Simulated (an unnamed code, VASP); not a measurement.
How long does r²SCAN take for ZnS?

The system is a periodic cell of composition ZnS. A relaxation of cell and atoms at the r²SCAN level (28 atoms, 9×9×1 k mesh) finished in 97 s in the unnamed code, on 8 threads of an Intel Xeon 6975P-C (Granite Rapids).

Starting cell: 28 atoms, space group P6_3mc, edges of 3.807, 3.807 and 43.596 Å, angles of 90°, 90° and 120°, 19.55 Å³ per atom. Relaxations of cell and atoms, run with the unnamed code. Settings: a 9×9×1 k mesh; no spin polarisation. Each one ran with 8 threads of an Intel Xeon 6975P-C (Granite Rapids).

Method  Basis                         Relaxed volume (Å³/atom)  Gap (eV)  Wall time  Notes
LDA     PAW (an earlier set), 420 eV  18.57                     2.13      55 s
PBE     PAW (an earlier set), 420 eV  20.17                     2.02      55 s
r²SCAN  PAW (an earlier set), 500 eV  19.58                     2.71      97 s       also fields on a grid

No ratio to PBE is drawn for r²SCAN, since the runs differ in settings.

The cell is the same as at the start above. Single points with forces and stress, run with VASP 6.6.1. Settings: no spin polarisation.

Method        Basis                k mesh  Gap (eV)  Pressure (GPa)  Largest force (eV/Å)  Notes
LDA           PAW (S, Zn), 500 eV  6×6×1   1.94      −3.7            0.010
r²SCAN        PAW (S, Zn), 520 eV  8×8×1   2.73      0.1             0.018                 also field gradients
r²SCAN+rVV10  PAW (S, Zn), 550 eV  6×6×1   2.67      −0.7            0.015                 also fields on a grid

The r²SCAN (unnamed code) run was launched with:
    dft run input.yaml --threads 8 --pin off --max-ram 22528MiB --backend cpu --events-out ev --progress --plain --runs-dir out

Each time is the wall time of a single run on a host shared with other jobs, which makes it rough. The times of the unnamed code are those of a development build of December 2026. Gaps are read on the k mesh, which can miss the band edges. Results belong to these settings; their convergence is not shown here.
